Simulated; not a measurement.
# MgAg2Ga: results and run times by method

The system is a crystal of composition MgAg2Ga. A relaxation of cell and atoms at the r²SCAN level (4 atoms, 12×12×12 k mesh) finished in 40 s, on 1 thread of an Intel Xeon Platinum 8488C (Sapphire Rapids). Every run below took under a minute.

Starting cell: 4 atoms, space group Fm-3m, edges of 4.582 Å, angles of 60°, 17.00 Å³ per atom. Relaxations of cell and atoms, computed with an electronic-structure code. Settings: a 12×12×12 k mesh; no spin polarisation.
- PBE (plane waves to 420 eV with PAW): 41 s on 1 thread of an AMD EPYC 7R43 (Zen 3); relaxed volume 17.67 Å³/atom, no gap
- r²SCAN (plane waves to 500 eV with PAW): 40 s on 1 thread of an Intel Xeon Platinum 8488C (Sapphire Rapids); relaxed volume 16.95 Å³/atom, no gap

No cost ratio is given, since the runs differ in hardware and settings.

The r²SCAN run was launched with `dft run input.yaml --threads 1 --pin off --max-ram 2560MiB --backend cpu --events-out ev --progress --plain --runs-dir out`.

Each time is the wall time of a single run on a host shared with other jobs, which makes it rough. The times of the program are those of a development build of December 2026. The results hold for the settings shown, and need not be converged.
